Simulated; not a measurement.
How long does r²SCAN take for Pb2F?

The system is a crystal of composition Pb2F. A run at the r²SCAN level (6 atoms, 6×4×10 k mesh) needed 74 s, on 1 thread of an Arm Neoverse V1.

Cell: 6 atoms, space group Pnnm, edges of 5.775, 7.692 and 3.435 Å, angles of 90°, 25.43 Å³ per atom. Single points with forces and stress, computed with an electronic-structure code. Settings: a 6×4×10 k mesh; no spin polarisation. Each one ran with 1 thread of an Arm Neoverse V1.

Method  Basis        Gap (eV)  Pressure (GPa)  Largest force (eV/Å)  Wall time  Notes
PBE     PAW, 420 eV  none      0.0             0.002                 2.7 min    also bands on a path, DOS, Bader charges, populations and fields on a grid
r²SCAN  PAW, 500 eV  none      −1.8            0.128                 74 s

No cost ratio is given, since the runs differ in settings.

The r²SCAN run was launched with:
    dft run input.yaml --threads 1 --pin off --max-ram 2560MiB --backend cpu --events-out ev --progress --plain --runs-dir out

Times are wall-clock times, each measured once on a shared host, where other jobs can slow it. The program was a development build of December 2026, and later builds may differ in speed. Results belong to these settings; their convergence is not shown here.
